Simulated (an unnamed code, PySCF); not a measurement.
# The cost of calculations on CH11BSi3

CH11BSi3 (SMILES B[Si](C)([SiH3])[SiH3]) has 16 atoms, and is taken here as neutral and with spin multiplicity 1. A run at the CCSD(T)/def2-SVP level (137 basis functions) took 20 s in the unnamed code, on 2 threads of an Intel Xeon Platinum 8259CL (Cascade Lake).

Neighbour distances include: Si–Si 2.36 to 2.37 Å, Si–C 1.90 Å, B–Si 1.99 Å, Si–H 1.51 Å. Single points, run with the unnamed code. Each run used 2 threads of an Intel Xeon Platinum 8259CL (Cascade Lake).

| Method | Basis | Energy (hartree) | Correlation energy (hartree) | Wall time | Notes |
| --- | --- | --- | --- | --- | --- |
| MP2 | def2-TZVPP (342 functions) | −936.43701 | −0.66233 | 18 s | 17 frozen orbitals |
| CCSD(T) | def2-SVP (137 functions) | −936.04555 | −0.64716 | 20 s | 17 frozen orbitals |

No ratio is drawn from the two times, since the runs differ in settings.

Another geometry was used too. Neighbour distances include: Si–Si 2.35 Å, Si–C 1.93 Å, B–Si 1.94 Å, Si–H 1.47 Å. NMR calculation with field gradients and fields on a grid, computed with PySCF 2.14.0 (with in-house routines). Settings: pcSseg-1 (161 functions); density fitting; PBE0. Result: mean C shielding 191.8 ppm, mean H shielding 27.70 ppm, HOMO–LUMO gap 5.47 eV.

Neighbour distances include: Si–Si 2.35 Å, Si–C 1.93 Å, B–Si 1.94 Å, Si–H 1.47 Å. Single point, computed with the unnamed code. Settings: def2-SVP (137 functions); no search from other starts. r²SCAN-D4 took 3.6 s on 2 threads of an Intel Xeon Platinum 8259CL (Cascade Lake). Result: energy −937.55787 hartree, HOMO–LUMO gap 3.94 eV.

The CCSD(T)/def2-SVP run was launched with `dft run input.yaml --threads 2 --pin off --max-ram 5220MiB --events-out events.jsonl --progress --plain --runs-dir runs`.

Each time is the wall time of a single run on a shared host, where other jobs can slow it. The times of the unnamed code are those of a development build of December 2026. Unless noted, its times include a search for a lower state from other starts. Results belong to these settings; their convergence is not shown here.
